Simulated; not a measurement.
# CuAlSO: results and run times by method

CuAlSO (SMILES [Cu][Al]1[O][S]1) has 4 atoms, and is taken here as neutral and with spin multiplicity 1. A run at the r²SCAN-D4/def2-SVP level (81 basis functions) took 2.6 s, on 1 thread of an Arm Neoverse V1. Every run below took under ten seconds.

Neighbour distances: Cu–Al 2.29 Å, Al–S 2.17 Å, S–O 1.85 Å, Al–O 1.67 Å. Single points, run with an electronic-structure code. Hardware for each run: 1 thread of an Arm Neoverse V1.
- r²SCAN-D4 (def2-SVP, 81 functions; no search from other starts): 2.6 s; energy −2355.76819 hartree
- HF (STO-3G, 41 functions): 3.9 s; energy −2326.29549 hartree

No ratio is drawn from the two times, since the runs differ in settings.

The r²SCAN-D4/def2-SVP run was launched with `dft run input.yaml --threads 1 --pin off --max-ram 2610MiB --events-out events.jsonl --progress --plain --runs-dir runs`.

Each time is the wall time of a single run on a shared host, where other jobs can slow it. The times of the program are those of a development build of December 2026. Unless noted, its times include a search for a lower state from other starts. The results hold for the settings shown, and need not be converged.
